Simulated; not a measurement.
# Timings for Yb4Bi: PBE and r²SCAN

The system is a periodic cell of composition Yb4Bi. A run at the r²SCAN level (5 atoms, 8×8×6 k mesh) took 4.2 min, on 1 thread of an Intel Xeon 6975P-C (Granite Rapids). Every run below took under five minutes.

Cell: 5 atoms, edges of 6.630, 6.630 and 8.877 Å, angles of 132.1°, 132.1° and 37.6°, 33.61 Å³ per atom. Single points with forces, stress, bands on a path, DOS, Bader charges, populations and fields on a grid, run with an electronic-structure code. Settings: an 8×8×6 k mesh; no spin polarisation. Hardware for each run: 1 thread of an Intel Xeon 6975P-C (Granite Rapids).

| Method | Basis | Gap (eV) | Pressure (GPa) | Largest force (eV/Å) | Wall time |
| --- | --- | --- | --- | --- | --- |
| PBE | PAW, 420 eV | none | 0.0 | 0.009 | 2.5 min |
| r²SCAN | PAW, 500 eV | none | −0.7 | 0.084 | 4.2 min |

No cost ratio is given, since the runs differ in settings.

The r²SCAN run was launched with `dft run input.yaml --threads 1 --pin off --max-ram 2560MiB --backend cpu --events-out ev --progress --plain --runs-dir out`.

Each time is the wall time of a single run on a shared host, where other jobs can slow it. The program was a development build of December 2026, and later builds may differ in speed. The results hold for the settings shown, and need not be converged.
